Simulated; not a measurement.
BSn27H40: results and run times by method

BSn27H40 has 68 atoms, and is taken here as neutral and with spin multiplicity 2. A run at the PBE0-D4/def2-SVP level (916 basis functions) took 27 s, on one NVIDIA H100 GPU and 11 threads of an AMD EPYC 7R13 (Zen 3), building on an earlier run. Every run below took under a minute.

Neighbour distances: Sn–Sn 2.81 to 3.33 Å, B–Sn 2.27 to 2.33 Å, Sn–H 1.73 to 1.75 Å. Single points, run with an electronic-structure code. Settings: def2-SVP (916 functions); unrestricted; no search from other starts; density fitting; core potential; started from an earlier run. Each run used one NVIDIA H100 GPU and 11 threads of an AMD EPYC 7R13 (Zen 3).

Method     Energy (hartree)  Dipole (D)  Wall time  Notes
PBE-D4     −5835.27447       –           8.5 s
r²SCAN-D4  −5837.52543       0.27        14 s       also forces
PBE0-D4    −5835.61191       0.30        27 s       also forces

No ratio to PBE-D4 is drawn for r²SCAN-D4 or PBE0-D4, since the runs differ in settings.

The PBE0-D4 run was launched with:
    dft run in.yaml --threads 11 --pin off --events-out ev --progress --plain --max-ram 110592MiB --backend cuda --devices 0, --max-vram 75GiB

Times are wall-clock times, each measured once on a host shared with other jobs, which makes it rough. The program was a development build of December 2026, and later builds may differ in speed. The results hold for the settings shown, and need not be converged.
